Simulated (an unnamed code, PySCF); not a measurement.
# How long does CCSD(T) take for C3HNO?

C3HNO (SMILES N#CC=C=O) has 6 atoms, and is taken here as neutral and with spin multiplicity 1. A run at the CCSD(T)/def2-TZVPP level (169 basis functions) took 18 s in the unnamed code, on 4 threads of an Arm Neoverse V1.

Neighbour distances: C–O 1.15 Å, C–N 1.15 Å, C–C 1.32 to 1.41 Å, C–H 1.08 Å. Single points, run with the unnamed code. Each one ran with 4 threads of an Arm Neoverse V1.

| Method | Basis | Energy (hartree) | Correlation energy (hartree) | HOMO–LUMO gap (eV) | Dipole (D) | Wall time | Notes |
| --- | --- | --- | --- | --- | --- | --- | --- |
| LDA | def2-TZVPP (169 functions) | −242.91677 | – | 3.33 | – | 0.50 s |  |
| revPBE-D4 | def2-TZVPP (169 functions) | −244.89321 | – | 3.41 | – | 0.85 s |  |
| B97M-V | def2-TZVPP (169 functions) | −244.91409 | – | 4.03 | – | 3.0 s |  |
| r²SCAN-D4 | def2-TZVPP (169 functions) | −244.80752 | – | 3.85 | 3.77 | 2.0 s | also forces |
| HSE06-D4 | def2-TZVPP (169 functions) | −244.64606 | – | 4.93 | – | 1.1 s |  |
| LC-ωPBE | def2-TZVPP (169 functions) | −244.75623 | – | 10.81 | – | 1.1 s |  |
| PBE0-D4 | def2-TZVPP (169 functions) | −244.65810 | – | 5.71 | – | 1.0 s |  |
| B2PLYP | def2-TZVPP (169 functions) | −244.76076 | – | – | – | 1.9 s | 5 frozen orbitals |
| MP2 | def2-QZVPP (315 functions) | −244.47635 | −0.91526 | – | – | 6.0 s | 5 frozen orbitals |
| RPA@PBE | def2-TZVPP (169 functions) | −244.80446 | −1.30625 | – | – | 2.3 s | 5 frozen orbitals |
| CCSD(T) | def2-TZVPP (169 functions) | −244.45340 | −0.90217 | – | – | 18 s | 5 frozen orbitals |

With matching settings and hardware, B2PLYP/def2-TZVPP took about 0.65 times as long as B97M-V/def2-TZVPP, RPA@PBE/def2-TZVPP about 0.76 times and CCSD(T)/def2-TZVPP about 6.0 times. A ratio under one can come from fewer iterations or a quieter host. No ratio to B97M-V/def2-TZVPP is drawn for MP2/def2-QZVPP, since the runs differ in settings.

Neighbour distances at the start: C–O 1.17 Å, C–N 1.18 Å, C–C 1.34 to 1.42 Å, C–H 1.10 Å. Geometry optimisations, computed with the unnamed code.

| Method | Basis | Energy (hartree) | Dipole (D) | Wall time | Hardware | Notes |
| --- | --- | --- | --- | --- | --- | --- |
| LDA | def2-SVP (75 functions) | −242.63380 | 3.55 | 7.5 s | 2 threads, Arm Neoverse N1 |  |
| r²SCAN-D4 | def2-TZVPP (169 functions) | −244.80765 | 3.76 | 22 s | 4 threads, Arm Neoverse N1 |  |
| B3LYP-D4 | def2-TZVPP (169 functions) | −244.94782 | 3.69 | 17 s | 4 threads, Arm Neoverse N1 |  |
| B2PLYP | def2-TZVPP (169 functions) | −244.76104 | – | 46 s | 4 threads, Arm Neoverse V1 | 5 frozen orbitals |

No ratio to LDA/def2-SVP is drawn for r²SCAN-D4/def2-TZVPP, B3LYP-D4/def2-TZVPP or B2PLYP/def2-TZVPP, since the runs differ in hardware and settings.

Another geometry was used too. Neighbour distances: C–O 1.15 Å, C–N 1.15 Å, C–C 1.30 to 1.41 Å, C–H 1.08 Å. Single points, computed with PySCF 2.14.0. Settings: def2-SVPD (111 functions). Hardware for each run: 1 thread of an Arm Neoverse V2.

| Method | Energy (hartree) | Correlation energy (hartree) | HOMO–LUMO gap (eV) | Dipole (D) | Notes |
| --- | --- | --- | --- | --- | --- |
| PBE | −244.39299 | – | 3.35 | 3.59 |  |
| r²SCAN | −244.52749 | – | 3.82 | 3.67 |  |
| B3LYP | −244.66724 | – | 5.20 | 3.60 |  |
| B2PLYP | −244.44544 | – | – | – | 5 frozen orbitals |
| CCSD(T) | −244.04187 | −0.77156 | – | – | 5 frozen orbitals |

The CCSD(T)/def2-TZVPP run was launched with `dft run in.yaml --threads 4 --pin off --events-out ev --progress --plain --max-ram 10444MiB`.

Times are wall-clock times, each measured once on a host shared with other jobs, which makes it rough. The times of the unnamed code are those of a development build of December 2026. Unless noted, its times include a search for a lower state from other starts. The results hold for the settings shown, and need not be converged.
